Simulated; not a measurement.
Timings for PNH6O3: PBE, r²SCAN and more

The system is a periodic cell of composition PNH6O3. A run at the r²SCAN level (44 atoms, 4×3×3 k mesh) took 2.4 min, on 1 thread of an Arm Neoverse V2. Every run below took under five minutes.

Cell: 44 atoms, space group P2_1/c, edges of 6.312, 8.290 and 8.953 Å, angles of 90°, 119° and 90°, 9.31 Å³ per atom. Single points with forces, stress, populations and field gradients, computed with an electronic-structure code. Settings: a 4×3×3 k mesh; no spin polarisation. Each run used 1 thread of an Arm Neoverse V2.

Method  Basis        Gap (eV)  Pressure (GPa)  Largest force (eV/Å)  Wall time  Notes
PBE     PAW, 420 eV  6.29      0.5             0.172                 62 s
PBEsol  PAW, 420 eV  6.21      −0.9            0.350                 72 s       also fields on a grid
r²SCAN  PAW, 500 eV  6.83      −3.3            0.725                 2.4 min    also fields on a grid

No ratio to PBE is drawn for r²SCAN, since the runs differ in settings.

The r²SCAN run was launched with:
    dft run input.yaml --threads 1 --pin off --max-ram 2560MiB --backend cpu --events-out ev --progress --plain --runs-dir out

Each time is the wall time of a single run on a shared host, where other jobs can slow it. The times of the program are those of a development build of December 2026. Gaps are read on the k mesh, which can miss the band edges. Results belong to these settings; their convergence is not shown here.
